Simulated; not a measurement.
# C4H4Se: results and run times by method

C4H4Se has 9 atoms, and is taken here with a charge of −1 and with spin multiplicity 2. A run at the LC-ωPBE/STO-3G level (42 basis functions) needed 1.4 s, on 4 threads of an Arm Neoverse V1. Every run below took under a minute.

Neighbour distances: C–Se 1.75 to 1.83 Å, C–C 1.16 to 1.27 Å, C–H 1.02 to 1.04 Å. The geometry need not be a minimum. Single point, computed with an electronic-structure code. Settings: STO-3G (42 functions); restricted open-shell; density fitting. LC-ωPBE took 1.4 s on 4 threads of an Arm Neoverse V1. Result: energy −2526.98735 hartree.

Another geometry was used too. Neighbour distances: C–Se 1.75 to 2.00 Å, C–C 1.20 to 1.32 Å, C–H 1.03 to 1.13 Å. The geometry need not be a minimum. Single point with forces, run with an electronic-structure code. Settings: ANO-RCC-VTZP (219 functions); unrestricted. PBEsol-D3(BJ) took 35 s on 4 threads of an Arm Neoverse V1. Result: energy −2581.81768 hartree.

The LC-ωPBE/STO-3G run was launched with `dft run in.yaml --threads 4 --pin off --events-out ev --progress --plain --max-ram 10444MiB`.

Times are wall-clock times, each measured once on a shared host, where other jobs can slow it. The times of the program are those of a development build of December 2026. Unless noted, its times include a search for a lower state from other starts. Results belong to these settings; their convergence is not shown here.
